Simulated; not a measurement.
# How long does HSE06 take for Mg7In16S32?

The system is a supercell of composition Mg7In16S32 with a charge of −2 per cell. A run at the HSE06 level (55 atoms, 1×1×1 shifted k mesh) took 23 s, on one NVIDIA GB300 GPU and 8 threads of an Arm Neoverse V2. Every run below took under a minute.

Cell: 55 atoms, edges of 10.759 Å, angles of 90°, 22.64 Å³ per atom. Single point with forces, populations and analysis of states, run with an electronic-structure code. Settings: plane waves to 420 eV with PAW; a 1×1×1 shifted k mesh; no spin polarisation; symmetry off. HSE06 took 23 s on one NVIDIA GB300 GPU and 8 threads of an Arm Neoverse V2. Result: gap 3.27 eV, largest force 0.130 eV/Å.

Starting cell: 55 atoms, edges of 10.759 Å, angles of 90°, 22.64 Å³ per atom. Its atoms' positions may differ from those above. Relaxation of the atoms, run with an electronic-structure code. Further output: populations. Settings: plane waves to 420 eV with PAW; a 1×1×1 shifted k mesh; no spin polarisation; symmetry off. PBEsol took 5.6 s on one NVIDIA GB300 GPU and 8 threads of an Arm Neoverse V2. Result: gap 2.21 eV.

The HSE06 run was launched with `dft run in.yaml --threads 8 --pin off --max-ram 118750MiB --runs-dir r --events-out ev --progress --plain --backend cuda --devices 0,`.

Each time is the wall time of a single run on a shared host, where other jobs can slow it. Other jobs may have used the GPU too. The times of the program are those of a development build of December 2026. Gaps lie between the cell's highest filled and lowest empty level on the k mesh. The results hold for the settings shown, and need not be converged.
